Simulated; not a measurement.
# How long does r²SCAN take for CH5GaO2?

CH5GaO2 (SMILES C1[O][GaH2-][OH+]1) has 9 atoms, and is taken here as neutral and with spin multiplicity 1. A run at the r²SCAN-D4/def2-SVP level (99 basis functions) finished in 1.1 s, on 2 threads of an Intel Xeon 6975P-C (Granite Rapids). Every run below took under ten seconds.

Neighbour distances include: Ga–O 1.83 to 2.21 Å, C–O 1.36 to 1.45 Å, Ga–H 1.55 Å, O–H 0.97 Å. Single points, run with an electronic-structure code. Each run used 2 threads of an Intel Xeon 6975P-C (Granite Rapids).
- r²SCAN-D4 (def2-SVP, 99 functions; no search from other starts): 1.1 s; energy −2115.91487 hartree, HOMO–LUMO gap 5.07 eV
- HF (STO-3G, 38 functions): 0.20 s; energy −2088.88598 hartree

No ratio is drawn from the two times, since the runs differ in settings.

The r²SCAN-D4/def2-SVP run was launched with `dft run input.yaml --threads 2 --pin off --max-ram 4350MiB --events-out events.jsonl --progress --plain --runs-dir runs`.

Each time is the wall time of a single run on a host shared with other jobs, which makes it rough. The program was a development build of December 2026, and later builds may differ in speed. Unless noted, its times include a search for a lower state from other starts. Results belong to these settings; their convergence is not shown here.
